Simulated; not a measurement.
What PBEsol and r²SCAN cost for KGeAs

The system is a crystal of composition KGeAs. A relaxation of cell and atoms at the r²SCAN level (6 atoms, 6×6×2 k mesh) took 2.1 min, on 2 threads of an Intel Xeon Platinum 8259CL (Cascade Lake), building on an earlier run. Every run below took under five minutes.

Starting cell: 6 atoms, space group P6_3mc, edges of 4.128, 4.128 and 12.471 Å, angles of 90°, 90° and 60°, 30.68 Å³ per atom. Relaxation of cell and atoms, run with an electronic-structure code. Further output: DOS, Bader charges, populations and fields on a grid. Settings: plane waves to 500 eV with PAW; a 6×6×2 k mesh; no spin polarisation; started from an earlier run. r²SCAN took 2.1 min on 2 threads of an Intel Xeon Platinum 8259CL (Cascade Lake). Result: relaxed volume 27.27 Å³/atom, gap 0.62 eV.

Another cell: 6 atoms, space group P6_3mc, edges of 3.954, 3.954 and 12.354 Å, angles of 90°, 90° and 120°, 27.88 Å³ per atom. Single point with forces, stress and fields on a grid, run with an electronic-structure code. Settings: plane waves to 420 eV with PAW; a 5×5×2 k mesh; no spin polarisation. PBEsol took 8.7 s on 1 thread of an Arm Neoverse V2. Result: gap 0.41 eV, pressure −1.7 GPa, largest force 0.831 eV/Å.

The forces show that the atoms are well away from equilibrium.

The r²SCAN run was launched with:
    dft run input.yaml --threads 2 --pin off --max-ram 2560MiB --backend cpu --events-out ev --progress --plain --runs-dir out

Times are wall-clock times, each measured once on a shared host, where other jobs can slow it. The times of the program are those of a development build of December 2026. Gaps are read on the k mesh, which can miss the band edges. Results belong to these settings; their convergence is not shown here.
